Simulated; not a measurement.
How long does CCSD(T) take for C4H7Br?

C4H7Br (SMILES C=C(Br)CC) has 12 atoms, and is taken here as neutral and with spin multiplicity 1. A run at the CCSD(T)/def2-TZVPP level (270 basis functions) took 3.5 min, on 4 threads of an Intel Xeon Platinum 8259CL (Cascade Lake). Every run below took under five minutes.

Neighbour distances: C–Br 1.90 Å, C–C 1.32 to 1.52 Å, C–H 1.08 to 1.09 Å. Single points, computed with an electronic-structure code. Hardware for each run: 4 threads of an Intel Xeon Platinum 8259CL (Cascade Lake).

Method      Basis                       Energy (hartree)  Correlation energy (hartree)  HOMO–LUMO gap (eV)  Dipole (D)  Wall time  Notes
LDA         def2-TZVPP (270 functions)  −2725.79362       –                             4.91                –           1.6 s
revPBE-D4   def2-TZVPP (270 functions)  −2730.59681       –                             4.98                –           2.6 s
B97M-V      def2-TZVPP (270 functions)  −2730.37903       –                             5.51                –           9.5 s
r²SCAN-D4   def2-TZVPP (270 functions)  −2730.72338       –                             5.40                1.76        5.5 s      also forces
HSE06-D4    def2-TZVPP (270 functions)  −2730.34419       –                             6.30                –           4.2 s
PBE0-D4     def2-TZVPP (270 functions)  −2730.35003       –                             7.08                –           4.2 s
r²SCANh-D4  def2-TZVPP (270 functions)  −2730.71681       –                             6.19                –           6.0 s
B2PLYP      def2-TZVPP (270 functions)  −2730.30258       –                             –                   –           8.0 s      13 frozen orbitals
MP2         def2-QZVPP (527 functions)  −2729.37260       −1.31451                      –                   –           35 s       13 frozen orbitals
RPA@PBE     def2-TZVPP (270 functions)  −2729.48304       −1.53444                      –                   –           6.5 s      13 frozen orbitals
CCSD(T)     def2-TZVPP (270 functions)  −2729.03729       −1.03559                      –                   –           3.5 min    13 frozen orbitals

With matching settings and hardware, B2PLYP/def2-TZVPP took about 4.9 times as long as LDA/def2-TZVPP, RPA@PBE/def2-TZVPP about 3.9 times and CCSD(T)/def2-TZVPP about 130 times. No ratio to LDA/def2-TZVPP is drawn for r²SCAN-D4/def2-TZVPP or MP2/def2-QZVPP, since the runs differ in settings.

The CCSD(T)/def2-TZVPP run was launched with:
    dft run in.yaml --threads 4 --pin off --events-out ev --progress --plain --max-ram 10444MiB

Each time is the wall time of a single run on a shared host, where other jobs can slow it. The times of the program are those of a development build of December 2026. Unless noted, its times include a search for a lower state from other starts. Results belong to these settings; their convergence is not shown here.
